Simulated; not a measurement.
# What r²SCAN and CCSD(T) cost for C5H4BNS

C5H4BNS (SMILES Bc1nc(C#C)cs1) has 12 atoms, and is taken here as neutral and with spin multiplicity 1. A run at the CCSD(T)/def2-SVP level (136 basis functions) finished in 87 s, on 2 threads of an AMD EPYC (Zen 3).

Neighbour distances include: C–S 1.69 to 1.76 Å, C–N 1.32 to 1.36 Å, C–C 1.21 to 1.43 Å, B–C 1.54 Å. Single points, run with an electronic-structure code. Hardware for each run: 2 threads of an AMD EPYC (Zen 3).
- MP2 (def2-TZVPP, 315 functions; 12 frozen orbitals): 36 s; energy −669.58106 hartree, correlation energy −1.23642 hartree
- CCSD(T) (def2-SVP, 136 functions; 12 frozen orbitals): 87 s; energy −668.99778 hartree, correlation energy −1.09759 hartree

No cost ratio is given, since the runs differ in settings.

Another geometry was used too. Neighbour distances include: C–S 1.70 to 1.79 Å, C–N 1.29 to 1.35 Å, C–C 1.20 to 1.41 Å, B–C 1.53 Å. Single point, run with an electronic-structure code. Settings: def2-SVP (136 functions); no search from other starts. r²SCAN-D4 took 6.3 s on 2 threads of an AMD EPYC (Zen 3). Result: energy −670.12043 hartree, HOMO–LUMO gap 3.16 eV.

The CCSD(T)/def2-SVP run was launched with `dft run input.yaml --threads 2 --pin off --max-ram 5220MiB --events-out events.jsonl --progress --plain --runs-dir runs`.

Times are wall-clock times, each measured once on a shared host, where other jobs can slow it. The program was a development build of December 2026, and later builds may differ in speed. Unless noted, its times include a search for a lower state from other starts. The results hold for the settings shown, and need not be converged.
